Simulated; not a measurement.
What PBE and CCSD(T) cost for Li6Al

Li6Al has 7 atoms, and is taken here as neutral and with spin multiplicity 2. A run at the CCSD(T)/def2-TZVPP level (156 basis functions) took 45 s, on 4 threads of an Arm Neoverse V2, building on an earlier run. Every run below took under a minute.

Neighbour distances: Li–Al 2.61 to 2.71 Å, Li–Li 2.89 to 3.18 Å. Single points, computed with an electronic-structure code. Settings: unrestricted; no search from other starts; started from an earlier run. Hardware for each run: 4 threads of an Arm Neoverse V2.

Method        Basis                       Energy (hartree)  Correlation energy (hartree)  Dipole (D)  Wall time  Notes
PBE-D4        def2-TZVP (121 functions)   −287.28895        –                             2.21        1.7 s      also forces
r²SCAN-D4     def2-TZVP (121 functions)   −287.49354        –                             –           8.0 s
B3LYP-D4      def2-TZVP (121 functions)   −287.60410        –                             –           1.9 s
CAM-B3LYP-D4  def2-TZVP (121 functions)   −287.44845        –                             –           4.3 s
PBE0-D4       def2-TZVP (121 functions)   −287.33084        –                             –           2.2 s
CCSD(T)       def2-TZVPP (156 functions)  −287.01147        −0.40970                      –           45 s       5 frozen orbitals

No ratio to PBE-D4/def2-TZVP is drawn for the higher levels, since the runs differ in settings. ⟨S²⟩ of the unrestricted determinant reaches 1.91, against 0.75 for a pure spin state. The T1 diagnostic reaches 0.084, so coupled cluster is less dependable here than usual.

The CCSD(T)/def2-TZVPP run was launched with:
    dft run in.yaml --threads 4 --pin off --events-out ev --progress --plain --max-ram 3916MiB

Times are wall-clock times, each measured once on a host shared with other jobs, which makes it rough. The times of the program are those of a development build of December 2026. The results hold for the settings shown, and need not be converged.
